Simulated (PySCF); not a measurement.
# C3H3GdO6: results and run times by method

C3H3GdO6 has 13 atoms, and is taken here with a charge of −1 and with spin multiplicity 1. A run at the B3LYP level (172 basis functions) finished in 44 s in PySCF, on 4 threads of an AMD EPYC (Zen 3), building on an earlier run.

Neighbour distances: Gd–O 2.57 Å, Gd–C 2.89 Å, C–O 1.25 Å, C–H 1.13 Å. Single points with forces, run with PySCF 2.14.0. Settings: Gd lcecp-0-SVP with ECP54, O def2-SVP, C def2-SVP, H def2-SVP (172 functions); density fitting; 8 f electrons in the core, outside the multiplicity; started from an earlier run. Each run used 4 threads of an AMD EPYC (Zen 3).
- revPBE: 43 s; energy −597.14445 hartree, HOMO–LUMO gap 5.26 eV
- B3LYP: 44 s; energy −597.28300 hartree, HOMO–LUMO gap 7.12 eV

No cost ratio is given, because of a start from an earlier run.

The B3LYP run was launched with `OMP_NUM_THREADS=4 python run.py`.

Times are wall-clock times, each measured once on a shared host, where other jobs can slow it. The results hold for the settings shown, and need not be converged.
